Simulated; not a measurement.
# What PBE and PBE0 cost for C6H15GaO

C6H15GaO has 23 atoms, and is taken here as neutral and with spin multiplicity 3, which need not be its ground state. A run at the PBE0-D4/def2-TZVP level (355 basis functions) took 56 s, on 4 threads of an Arm Neoverse V1. Every run below took under five minutes.

Neighbour distances include: Ga–O 1.82 Å, Ga–C 1.97 to 1.98 Å, C–O 1.43 Å, C–C 1.54 Å. Single points, computed with an electronic-structure code. Settings: def2-TZVP (355 functions); unrestricted; no search from other starts. Each one ran with 4 threads of an Arm Neoverse V1.
- PBE-D4 (started from an earlier run): 36 s; energy −2237.03015 hartree
- r²SCAN-D4 (started from an earlier run): 83 s; energy −2237.53184 hartree
- PBE0-D4: 56 s; energy −2237.09575 hartree

No ratio to PBE-D4 is drawn for r²SCAN-D4 or PBE0-D4, because of different settings or a start from an earlier run.

The PBE0-D4 run was launched with `dft run in.yaml --threads 4 --pin off --events-out ev --progress --plain --max-ram 4787MiB`.

Times are wall-clock times, each measured once on a shared host, where other jobs can slow it. The times of the program are those of a development build of December 2026. The results hold for the settings shown, and need not be converged.
